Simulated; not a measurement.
Timings for C2H5F3GeO: BLYP, RPA@PBE and more

C2H5F3GeO (SMILES CC[O][Ge]([F])([F])[F]) has 12 atoms, and is taken here as neutral and with spin multiplicity 1. A run at the RPA@PBE/def2-TZVPP level (304 basis functions) needed 11 s, on 4 threads of an Arm Neoverse V1. Every run below took under a minute.

Neighbour distances include: Ge–F 1.70 to 1.71 Å, Ge–O 1.72 Å, C–O 1.44 Å, C–C 1.50 Å. Single points, run with an electronic-structure code. Hardware for each run: 4 threads of an Arm Neoverse V1.

Method      Basis                        Energy (hartree)  Correlation energy (hartree)  HOMO–LUMO gap (eV)  Dipole (D)  Wall time  Notes
BLYP-D4     def2-TZVPP (304 functions)   −2531.31763       –                             5.40                –           3.4 s
revPBE-D4   def2-TZVPP (304 functions)   −2531.02483       –                             5.56                –           3.4 s
B97M-V      def2-TZVPP (304 functions)   −2530.80514       –                             6.25                –           16 s
r²SCAN-D4   def2-TZVPP (304 functions)   −2531.11129       –                             6.20                2.90        8.5 s      also forces
HF          aug-pcseg-2 (450 functions)  −2527.53753       –                             –                   –           8.0 s
HSE06-D4    def2-TZVPP (304 functions)   −2530.58366       –                             7.45                –           6.0 s
PBE0-D4     def2-TZVPP (304 functions)   −2530.60320       –                             8.24                –           6.0 s
r²SCAN0-D4  def2-TZVPP (304 functions)   −2531.03241       –                             8.73                –           9.0 s
B2PLYP      def2-TZVPP (304 functions)   −2530.68171       –                             –                   –           11 s       15 frozen orbitals
MP2         def2-TZVPP (304 functions)   −2529.12010       −1.57361                      –                   –           7.5 s      15 frozen orbitals
RPA@PBE     def2-TZVPP (304 functions)   −2529.84022       −2.40104                      –                   –           11 s       15 frozen orbitals
CCSD(T)     def2-SVP (141 functions)     −2528.00621       −1.30106                      –                   –           42 s       15 frozen orbitals

At the same numerical settings on the same kind of machine, B2PLYP/def2-TZVPP took about 3.1 times as long as BLYP-D4/def2-TZVPP, MP2/def2-TZVPP about 2.2 times and RPA@PBE/def2-TZVPP about 3.1 times. No ratio to BLYP-D4/def2-TZVPP is drawn for r²SCAN-D4/def2-TZVPP or CCSD(T)/def2-SVP, since the runs differ in settings.

The RPA@PBE/def2-TZVPP run was launched with:
    dft run in.yaml --threads 4 --pin off --events-out ev --progress --plain --max-ram 11315MiB

Times are wall-clock times, each measured once on a host shared with other jobs, which makes it rough. The program was a development build of December 2026, and later builds may differ in speed. Unless noted, its times include a search for a lower state from other starts. The results hold for the settings shown, and need not be converged.
